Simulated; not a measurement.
What HF and r²SCAN cost for CH5B2

CH5B2 has 8 atoms, and is taken here as neutral and with spin multiplicity 2. A run at the r²SCAN-D4/def2-SVP level (67 basis functions) finished in 2.3 s, on 2 threads of an AMD EPYC (Zen 3). Every run below took under ten seconds.

Neighbour distances: B–C 1.48 to 1.68 Å, B–B 1.73 Å, C–H 1.08 to 1.09 Å, B–H 1.16 to 1.18 Å. Single points, run with an electronic-structure code. Settings: unrestricted. Hardware for each run: 2 threads of an AMD EPYC (Zen 3).

Method     Basis                    Energy (hartree)  Wall time  Notes
r²SCAN-D4  def2-SVP (67 functions)  −90.57179         2.3 s      no search from other starts
HF         STO-3G (20 functions)    −88.93070         0.23 s

No cost ratio is given, since the runs differ in settings.

The r²SCAN-D4/def2-SVP run was launched with:
    dft run input.yaml --threads 2 --pin off --max-ram 4350MiB --events-out events.jsonl --progress --plain --runs-dir runs

Times are wall-clock times, each measured once on a shared host, where other jobs can slow it. The program was a development build of December 2026, and later builds may differ in speed. Unless noted, its times include a search for a lower state from other starts. Results belong to these settings; their convergence is not shown here.
